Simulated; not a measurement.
# The cost of calculations on BSi2H2F

BSi2H2F has 6 atoms, and is taken here as neutral and with spin multiplicity 1. A run at the r²SCAN-D4/def2-SVP level (74 basis functions) took 1.3 s, on 1 thread of an Intel Xeon Platinum 8488C (Sapphire Rapids). Every run below took under ten seconds.

Neighbour distances: Si–F 1.66 Å, B–Si 1.85 to 1.90 Å, Si–H 1.47 Å, B–H 1.18 Å. Single points, computed with an electronic-structure code. Each one ran with 1 thread of an Intel Xeon Platinum 8488C (Sapphire Rapids).

| Method | Basis | Energy (hartree) | HOMO–LUMO gap (eV) | Wall time | Notes |
| --- | --- | --- | --- | --- | --- |
| r²SCAN-D4 | def2-SVP (74 functions) | −704.42106 | 2.02 | 1.3 s | no search from other starts |
| HF | STO-3G (30 functions) | −694.61630 | – | 0.18 s |  |

No ratio is drawn from the two times, since the runs differ in settings.

The r²SCAN-D4/def2-SVP run was launched with `dft run input.yaml --threads 1 --pin off --max-ram 2610MiB --events-out events.jsonl --progress --plain --runs-dir runs`.

Each time is the wall time of a single run on a host shared with other jobs, which makes it rough. The times of the program are those of a development build of December 2026. Unless noted, its times include a search for a lower state from other starts. Results belong to these settings; their convergence is not shown here.
